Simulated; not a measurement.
# MgBr2: results and run times by method

The system is a crystal of composition MgBr2. A run at the G₀W₀@PBE level (3 atoms, 4×4×4 k mesh) took 24 s, on one NVIDIA H100 GPU and 2 threads of an AMD EPYC 7R13 (Zen 3). Every run below took under five minutes.

Cell: 3 atoms, space group Fm-3m, edges of 4.810 Å, angles of 60°, 26.23 Å³ per atom. Single points, computed with an electronic-structure code. Settings: no spin polarisation.

| Method | Basis | k mesh | Gap (eV) | Pressure (GPa) | Correlation energy (eV/atom) | Wall time | Hardware | Notes |
| --- | --- | --- | --- | --- | --- | --- | --- | --- |
| PBE | PAW, 420 eV | 4×4×4 | 1.78 | 0.7 | – | 0.82 s | 4 threads, Arm Neoverse N1 | also forces and stress |
| r²SCAN | PAW, 500 eV | 6×6×6 | 2.59 | 0.0 | – | 2.0 s | 2 threads, Arm Neoverse V2 | also forces, stress and bands on a path |
| HF | PAW, 420 eV | 4×4×4 | 9.46 | 3.1 | – | 22 s | 2 threads, Arm Neoverse V2 | also forces, stress and bands on a path |
| HSE06 | PAW, 420 eV | 4×4×4 | 2.84 | −0.2 | – | 11 s | 4 threads, Arm Neoverse N1 | also forces and stress |
| PBE0 | PAW, 420 eV | 4×4×4 | 3.53 | −0.2 | – | 19 s | 2 threads, Arm Neoverse V2 | also forces, stress, bands on a path and fields on a grid |
| RPA@PBE | norm-conserving potentials, 1143 eV | 4×4×4 | – | – | −9.935 | 4.0 min | 1 × NVIDIA H100 + 2 threads, AMD EPYC 7R13 (Zen 3) | response to 229 eV, extrapolated |
| G₀W₀@PBE | PAW, 420 eV | 4×4×4 | 3.57 | – | – | 24 s | 1 × NVIDIA H100 + 2 threads, AMD EPYC 7R13 (Zen 3) | 837 empty bands; screening to 260 eV; contour deformation |
| G₀W₀@PBE0 | PAW, 420 eV | 4×4×4 | 4.28 | – | – | 68 s | 1 × NVIDIA H100 + 2 threads, AMD EPYC 7R13 (Zen 3) | 431 empty bands; screening to 180 eV; contour deformation |
| G₀W₀@r²SCAN | PAW, 500 eV | 4×4×4 | 3.89 | – | – | 24 s | 1 × NVIDIA H100 + 2 threads, AMD EPYC 7R13 (Zen 3) | 431 empty bands; screening to 180 eV; contour deformation |

No ratio to PBE is drawn for the higher levels, because of different hardware or settings or a very short run. From PBE to HSE06 the gap goes from 1.78 to 2.84 eV. The 3.57 eV of G₀W₀@PBE is a quasiparticle gap; its starting point has 1.78 eV.

The starting cell is the same as above. Relaxation of cell and atoms, run with an electronic-structure code. Settings: plane waves to 420 eV with PAW; a 4×4×4 k mesh; no spin polarisation. HSE06 took 18 s on 2 threads of an Arm Neoverse V2. Result: relaxed volume 26.07 Å³/atom, gap 2.86 eV.

Starting cell: 3 atoms, space group Fm-3m, edges of 4.838 Å, angles of 60°, 26.69 Å³ per atom. Relaxations of cell and atoms, run with an electronic-structure code. Settings: a 6×6×6 k mesh; no spin polarisation. Hardware for each run: 2 threads of an Arm Neoverse V2.

| Method | Basis | Relaxed volume (Å³/atom) | Gap (eV) | Wall time |
| --- | --- | --- | --- | --- |
| PBEsol | PAW, 420 eV | 25.56 | 1.76 | 2.3 s |
| r²SCAN | PAW, 500 eV | 26.23 | 2.59 | 5.3 s |

No ratio is drawn from the two times, since the runs differ in settings.

The r²SCAN (relaxation) run was launched with `dft run input.yaml --threads 2 --pin off --max-ram 2211MiB --backend cpu --events-out ev --progress --plain --runs-dir out`.

Each time is the wall time of a single run on a shared host, where other jobs can slow it. Other jobs may have used the GPU too. The times of the program are those of a development build of December 2026. Gaps are read on the k mesh, which can miss the band edges. The results hold for the settings shown, and need not be converged.
